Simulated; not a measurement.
# How long does CCSD(T) take for Pt4Au?

Pt4Au has 5 atoms, and is taken here with a charge of +1 and with spin multiplicity 1. A run at the CCSD(T)/def2-SVP level (160 basis functions) took 13 min, on 4 threads of an Intel Xeon at 2.5 GHz, building on an earlier run.

Neighbour distances: Pt–Au 2.50 Å, Pt–Pt 2.47 to 2.84 Å. Single points, run with an electronic-structure code. Settings: no search from other starts; core potential; started from an earlier run. Hardware for each run: 4 threads of an Intel Xeon at 2.5 GHz.

| Method | Basis | Energy (hartree) | Correlation energy (hartree) | HOMO–LUMO gap (eV) | Wall time | Notes |
| --- | --- | --- | --- | --- | --- | --- |
| PBE-D4 | def2-TZVP (200 functions) | −613.15553 | – | – | 8.1 s | also forces |
| r²SCAN-D4 | def2-TZVP (200 functions) | −613.17033 | – | 0.01 | 13 s |  |
| HF | def2-TZVP (200 functions) | −608.17734 | – | 7.55 | 25 s |  |
| BHLYP-D4 | def2-TZVP (200 functions) | −612.13514 | – | 3.92 | 20 s |  |
| PBE0-D4 | def2-TZVP (200 functions) | −612.84873 | – | 1.82 | 17 s |  |
| B2PLYP | def2-TZVP (200 functions) | −611.94831 | – | – | 20 s | no frozen orbitals |
| MP2 | def2-TZVP (200 functions) | −610.47886 | −2.30152 | – | 67 s | no frozen orbitals |
| CCSD(T) | def2-SVP (160 functions) | −609.92216 | −1.79258 | – | 13 min | no frozen orbitals |

No ratio to PBE-D4/def2-TZVP is drawn for the higher levels, since the runs differ in settings.

The CCSD(T)/def2-SVP run was launched with `dft run in.yaml --threads 4 --pin off --events-out ev --progress --plain --max-ram 4787MiB`.

Times are wall-clock times, each measured once on a shared host, where other jobs can slow it. The program was a development build of December 2026, and later builds may differ in speed. Results belong to these settings; their convergence is not shown here.
